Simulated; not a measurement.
Timings for GeH4OCl: PBE, CCSD(T) and more

GeH4OCl has 7 atoms, and is taken here with a charge of +1 and with spin multiplicity 1. A run at the CCSD(T)/def2-TZVPP level (177 basis functions) needed 78 s, on 2 threads of an Arm Neoverse V1. Every run below took under five minutes.

Neighbour distances: Ge–O 2.08 Å, Cl–H 1.28 to 1.46 Å, O–H 0.97 Å. No bond of normal length joins GeH2O and H2Cl, which come within 3.06 Å. Single points, run with an electronic-structure code. Settings: def2-TZVPP (177 functions). Each run used 2 threads of an Arm Neoverse V1.

Method     Energy (hartree)  Correlation energy (hartree)  HOMO–LUMO gap (eV)  Wall time  Notes
PBE-D4     −2613.89925       –                             –                   1.9 s
r²SCAN-D4  −2614.38611       –                             –                   4.0 s
B3LYP-D4   −2614.54559       –                             –                   3.9 s
PBE0-D4    −2613.97429       –                             1.84                3.8 s
ωB97M-V    −2614.28807       –                             –                   15 s
CCSD(T)    −2612.44177       −0.75688                      –                   78 s       15 frozen orbitals

With matching settings and hardware, r²SCAN-D4 took about 2.1 times as long as PBE-D4, ωB97M-V about 7.7 times and CCSD(T) about 40 times.

The CCSD(T) run was launched with:
    dft run in.yaml --threads 2 --pin off --events-out ev --progress --plain --max-ram 4352MiB

Each time is the wall time of a single run on a host shared with other jobs, which makes it rough. The program was a development build of December 2026, and later builds may differ in speed. Unless noted, its times include a search for a lower state from other starts. The results hold for the settings shown, and need not be converged.
